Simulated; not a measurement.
# What PBEsol and HSE06 cost for Ge14Si18

The system is an interface cell of composition Ge14Si18. A run at the HSE06 level (32 atoms, 4×4×1 k mesh) finished in 40 s, on one NVIDIA H100 GPU and 4 threads of an AMD EPYC 7R13 (Zen 3). Every run below took under a minute.

Cell: 32 atoms, edges of 3.842, 3.842 and 44.837 Å, angles of 90°. Single point with forces, populations and analysis of states, run with an electronic-structure code. Settings: plane waves to 420 eV with PAW; a 4×4×1 k mesh; no spin polarisation. HSE06 took 40 s on one NVIDIA H100 GPU and 4 threads of an AMD EPYC 7R13 (Zen 3). Result: gap 0.48 eV, largest force 0.009 eV/Å.

Another structure of this composition, at the start: 32 atoms, edges of 3.842, 3.842 and 44.949 Å, angles of 90°. Relaxation of the atoms and part of the cell, computed with an electronic-structure code. Further output: populations. Settings: plane waves to 420 eV with PAW; a 6×6×1 k mesh; no spin polarisation. PBEsol took 17 s on one NVIDIA H100 GPU and 4 threads of an AMD EPYC 7R13 (Zen 3). Result: no gap.

The HSE06 run was launched with `dft run in.yaml --threads 4 --pin off --max-ram 42750MiB --runs-dir r --events-out ev --progress --plain --backend cuda --devices 0, --max-vram 37GiB`.

Times are wall-clock times, each measured once on a host shared with other jobs, which makes it rough. Other jobs may have used the GPU too. The times of the program are those of a development build of December 2026. Gaps lie between the cell's highest filled and lowest empty level on the k mesh. The results hold for the settings shown, and need not be converged.
